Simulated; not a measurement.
# Timings for C37H20N4ORu: PBE, RPA@PBE and more

C37H20N4ORu has 63 atoms, and is taken here as neutral and with spin multiplicity 1. A run at the RPA@PBE/def2-SVP level (719 basis functions) finished in 28 s, on one NVIDIA H100 GPU and 5 threads of an AMD EPYC 7R13 (Zen 3), building on an earlier run. Every run below took under a minute.

Neighbour distances include: Ru–N 2.07 Å, Ru–C 1.77 Å, C–O 1.17 Å, C–N 1.38 Å. Single points, computed with an electronic-structure code. Settings: no search from other starts; core potential; started from an earlier run. Each run used one NVIDIA H100 GPU and 5 threads of an AMD EPYC 7R13 (Zen 3).

| Method | Basis | Energy (hartree) | Correlation energy (hartree) | HOMO–LUMO gap (eV) | Dipole (D) | Wall time | Notes |
| --- | --- | --- | --- | --- | --- | --- | --- |
| PBE-D4 | def2-TZVP (1462 functions) | −1810.04924 | – | 1.76 | – | 17 s | density fitting |
| r²SCAN-D4 | def2-SVP (719 functions) | −1809.27693 | – | 1.89 | 1.63 | 12 s | density fitting; also forces |
| PBE0-D4 | def2-TZVP (1462 functions) | −1810.05739 | – | 2.77 | – | 18 s | density fitting |
| B2PLYP | def2-SVP (719 functions) | −1808.19093 | – | – | – | 47 s | 42 frozen orbitals; density fitting; also forces |
| MP2 | def2-SVP (719 functions) | −1804.48917 | −6.10385 | – | – | 44 s | 42 frozen orbitals |
| RPA@PBE | def2-SVP (719 functions) | −1807.10945 | −9.08553 | – | – | 28 s | 42 frozen orbitals |

No ratio to PBE-D4/def2-TZVP is drawn for the higher levels, because of different settings or a start from an earlier run.

The RPA@PBE/def2-SVP run was launched with `dft run in.yaml --threads 5 --pin off --events-out ev --progress --plain --max-ram 66560MiB --backend cuda --devices 0, --max-vram 37GiB`.

Times are wall-clock times, each measured once on a host shared with other jobs, which makes it rough. Other jobs may have used the GPU too. The program was a development build of December 2026, and later builds may differ in speed. The results hold for the settings shown, and need not be converged.
